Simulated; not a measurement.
The cost of calculations on CHAl2F2

CHAl2F2 (SMILES [F][Al-]1([F])[CH][Al+]1) has 6 atoms, and is taken here as neutral and with spin multiplicity 2. A run at the r²SCAN-D4/def2-SVP level (83 basis functions) needed 13 s, on 1 thread of an AMD EPYC (Zen 3). Every run below took under a minute.

Neighbour distances: Al–Al 2.74 Å, Al–F 1.66 to 1.68 Å, Al–C 1.92 to 1.97 Å, C–H 1.10 Å. Single points, computed with an electronic-structure code. Settings: unrestricted. Each one ran with 1 thread of an AMD EPYC (Zen 3).

Method     Basis                    Energy (hartree)  Wall time  Notes
r²SCAN-D4  def2-SVP (83 functions)  −722.82448        13 s       no search from other starts
HF         STO-3G (34 functions)    −712.05669        1.1 s

No cost ratio is given, since the runs differ in settings.

The r²SCAN-D4/def2-SVP run was launched with:
    dft run input.yaml --threads 1 --pin off --max-ram 2610MiB --events-out events.jsonl --progress --plain --runs-dir runs

Each time is the wall time of a single run on a host shared with other jobs, which makes it rough. The program was a development build of December 2026, and later builds may differ in speed. Unless noted, its times include a search for a lower state from other starts. The results hold for the settings shown, and need not be converged.
